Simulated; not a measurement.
ZrH4: results and run times by method

The system is a periodic cell of composition ZrH4. A run at the r²SCAN level (10 atoms, 8×10×6 k mesh) took 9.4 s, on 1 thread of an AMD EPYC 9R45 (Zen 5). Every run below took under a minute.

Cell: 10 atoms, edges of 3.880, 3.445 and 5.887 Å, angles of 90°, 109.2° and 90°, 7.43 Å³ per atom. Single points with forces and stress, run with an electronic-structure code. Settings: an 8×10×6 k mesh; no spin polarisation. Each one ran with 1 thread of an AMD EPYC 9R45 (Zen 5).

Method  Basis        Gap (eV)  Pressure (GPa)  Largest force (eV/Å)  Wall time  Notes
PBE     PAW, 420 eV  none      0.0             0.007                 53 s       also bands on a path, DOS, Bader charges, populations and fields on a grid
r²SCAN  PAW, 500 eV  none      −0.8            0.079                 9.4 s

No ratio is drawn from the two times, since the runs differ in settings.

The r²SCAN run was launched with:
    dft run input.yaml --threads 1 --pin off --max-ram 2560MiB --backend cpu --events-out ev --progress --plain --runs-dir out

Times are wall-clock times, each measured once on a shared host, where other jobs can slow it. The program was a development build of December 2026, and later builds may differ in speed. The results hold for the settings shown, and need not be converged.
